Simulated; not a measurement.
# Timings for C4H6N2O2Si: PBE, PBE0 and more

C4H6N2O2Si has 15 atoms, and is taken here with a charge of +1 and with spin multiplicity 2. A run at the PBE0-D4/def2-TZVP level (321 basis functions) needed 52 s, on 4 threads of an Intel Xeon at 2.7 GHz. Every run below took under a minute.

Neighbour distances include: Si–N 1.74 Å, Si–C 1.87 Å, C–O 1.18 Å, C–N 1.21 Å. Single points, computed with an electronic-structure code. Settings: def2-TZVP (321 functions); unrestricted; no search from other starts. Each run used 4 threads of an Intel Xeon at 2.7 GHz.

| Method | Energy (hartree) | Wall time | Notes |
| --- | --- | --- | --- |
| PBE-D4 | −704.83333 | 11 s | started from an earlier run |
| revPBE-D4 | −705.30910 | 11 s | started from an earlier run |
| PBE0-D4 | −704.83863 | 52 s |  |

No ratio to PBE-D4 is drawn for PBE0-D4, since the runs differ in settings.

The PBE0-D4 run was launched with `dft run in.yaml --threads 4 --pin off --events-out ev --progress --plain --max-ram 4787MiB`.

Times are wall-clock times, each measured once on a host shared with other jobs, which makes it rough. The times of the program are those of a development build of December 2026. The results hold for the settings shown, and need not be converged.
